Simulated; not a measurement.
# Dy2O3: results and run times by method

The system is a crystal of composition Dy2O3. A run at the HSE06 level (5 atoms, 6×6×4 k mesh) took 7.2 min, on 1 thread of an Intel Xeon 6975P-C (Granite Rapids). Every run below took under ten minutes.

Cell: 5 atoms, space group P-3m1, edges of 3.665, 3.665 and 5.878 Å, angles of 90°, 90° and 120°, 13.68 Å³ per atom. Single points, computed with an electronic-structure code. Settings: plane waves to 630 eV with PAW (another set); a 6×6×4 k mesh; no spin polarisation. Each one ran with 1 thread of an Intel Xeon 6975P-C (Granite Rapids).

| Method | Gap (eV) | Pressure (GPa) | Largest force (eV/Å) | Wall time | Notes |
| --- | --- | --- | --- | --- | --- |
| PBE | 4.21 | – | – | 3.4 s | started from an earlier run; also analysis of states |
| HSE06 | 5.72 | −2.7 | 0.092 | 7.2 min | also forces, stress, bands on a path, DOS, populations and fields on a grid |

No cost ratio is given, since the runs differ in settings. From PBE to HSE06 the gap goes from 4.21 to 5.72 eV.

The HSE06 run was launched with `dft run input.yaml --threads 1 --pin off --max-ram 2816MiB --backend cpu --events-out ev --progress --plain --runs-dir out`.

Each time is the wall time of a single run on a shared host, where other jobs can slow it. The times of the program are those of a development build of December 2026. Gaps are read on the k mesh, which can miss the band edges. The results hold for the settings shown, and need not be converged.
